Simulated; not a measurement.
SiH4O4: results and run times by method

SiH4O4 has 9 atoms, and is taken here as neutral and with spin multiplicity 1. A run at the CCSD(T)/def2-TZVPP level (222 basis functions) finished in 1.7 min, on 4 threads of an Intel Xeon Platinum 8581C (Emerald Rapids), building on an earlier run. Every run below took under five minutes.

Neighbour distances: Si–O 1.67 to 2.08 Å, O–O 1.59 Å, Si–H 1.47 Å, O–H 0.97 Å. Single points, run with an electronic-structure code. Settings: no search from other starts; started from an earlier run. Each one ran with 4 threads of an Intel Xeon Platinum 8581C (Emerald Rapids).

Method      Basis                       Energy (hartree)  Correlation energy (hartree)  HOMO–LUMO gap (eV)  Wall time  Notes
LDA         def2-TZVP (185 functions)   −589.64627        –                             2.93                0.60 s
PBE-D4      def2-TZVP (185 functions)   −592.49870        –                             3.07                0.80 s
r²SCAN-D4   def2-TZVP (185 functions)   −592.78433        –                             3.78                1.4 s
HF          def2-TZVP (185 functions)   −590.84627        –                             14.57               0.75 s
PBE0-D4     def2-TZVP (185 functions)   −592.50948        –                             6.28                1.2 s
r²SCAN0-D4  def2-TZVP (185 functions)   −592.72353        –                             6.79                1.8 s
ωB97M-V     def2-TZVP (185 functions)   −592.84611        –                             10.84               3.0 s
PBE-QIDH    def2-TZVP (185 functions)   −592.37573        –                             –                   2.2 s      9 frozen orbitals
MP2         def2-TZVP (185 functions)   −591.93566        −1.08939                      –                   1.6 s      9 frozen orbitals
RPA@PBE     def2-TZVP (185 functions)   −592.44135        −1.66569                      –                   1.9 s      9 frozen orbitals
CCSD(T)     def2-TZVPP (222 functions)  −592.00920        −1.15819                      –                   1.7 min    9 frozen orbitals

No ratio to PBE-D4/def2-TZVP is drawn for the higher levels, because of different settings or a start from an earlier run.

The CCSD(T)/def2-TZVPP run was launched with:
    dft run in.yaml --threads 4 --pin off --events-out ev --progress --plain --max-ram 3916MiB

Times are wall-clock times, each measured once on a host shared with other jobs, which makes it rough. The program was a development build of December 2026, and later builds may differ in speed. Results belong to these settings; their convergence is not shown here.
